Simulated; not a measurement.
How long does r²SCAN50 take for CH6N2OSi?

CH6N2OSi has 11 atoms, and is taken here with a charge of −1 and with spin multiplicity 2. A run at the r²SCAN50-D4/cc-pVTZ level (238 basis functions) finished in 51 s, on 4 threads of an Arm Neoverse V2.

Neighbour distances include: Si–O 1.66 Å, Si–C 1.88 Å, C–N 1.28 to 1.36 Å, Si–H 1.48 to 1.49 Å. Single points, run with an electronic-structure code. Settings: unrestricted. Hardware for each run: 4 threads of an Arm Neoverse V2.

Method       Basis                        Energy (hartree)  Wall time  Notes
B3LYP5       aug-cc-pVDZ (173 functions)  −515.83194        26 s       also forces
r²SCAN50-D4  cc-pVTZ (238 functions)      −515.78145        51 s

No ratio is drawn from the two times, since the runs differ in settings.

Another geometry was used too. Neighbour distances include: Si–O 1.75 Å, Si–C 1.95 Å, C–N 1.30 to 1.33 Å, Si–H 1.20 to 1.45 Å. The geometry need not be a minimum. Single point, run with an electronic-structure code. Settings: 6-31G* (86 functions); restricted open-shell. CCSD(T) (9 frozen orbitals) took 87 s on 4 threads of an Arm Neoverse V2. Result: energy −514.63556 hartree, correlation energy −0.77807 hartree.

The r²SCAN50-D4/cc-pVTZ run was launched with:
    dft run in.yaml --threads 4 --pin off --events-out ev --progress --plain --max-ram 10444MiB

Each time is the wall time of a single run on a host shared with other jobs, which makes it rough. The times of the program are those of a development build of December 2026. Unless noted, its times include a search for a lower state from other starts. The results hold for the settings shown, and need not be converged.
